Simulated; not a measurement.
# C3H3NaZn at 2 levels of theory: results, times and hardware

C3H3NaZn has 8 atoms, and is taken here as neutral and with spin multiplicity 1. A run at the r²SCAN-D4/def2-SVP level (103 basis functions) finished in 4.2 s, on 2 threads of an Intel Xeon at 2.5 GHz (Skylake/Cascade Lake). Every run below took under ten seconds.

Neighbour distances include: Zn–C 1.99 to 2.44 Å, Na–C 2.16 Å, C–C 1.22 to 1.46 Å, Zn–H 1.55 Å. Single points, computed with an electronic-structure code. Hardware for each run: 2 threads of an Intel Xeon at 2.5 GHz (Skylake/Cascade Lake).

| Method | Basis | Energy (hartree) | HOMO–LUMO gap (eV) | Wall time | Notes |
| --- | --- | --- | --- | --- | --- |
| r²SCAN-D4 | def2-SVP (103 functions) | −2057.19301 | 2.97 | 4.2 s | no search from other starts |
| HF | STO-3G (45 functions) | −2030.91522 | – | 4.2 s |  |

No cost ratio is given, since the runs differ in settings.

The r²SCAN-D4/def2-SVP run was launched with `dft run input.yaml --threads 2 --pin off --max-ram 4350MiB --events-out events.jsonl --progress --plain --runs-dir runs`.

Times are wall-clock times, each measured once on a host shared with other jobs, which makes it rough. The program was a development build of December 2026, and later builds may differ in speed. Unless noted, its times include a search for a lower state from other starts. The results hold for the settings shown, and need not be converged.
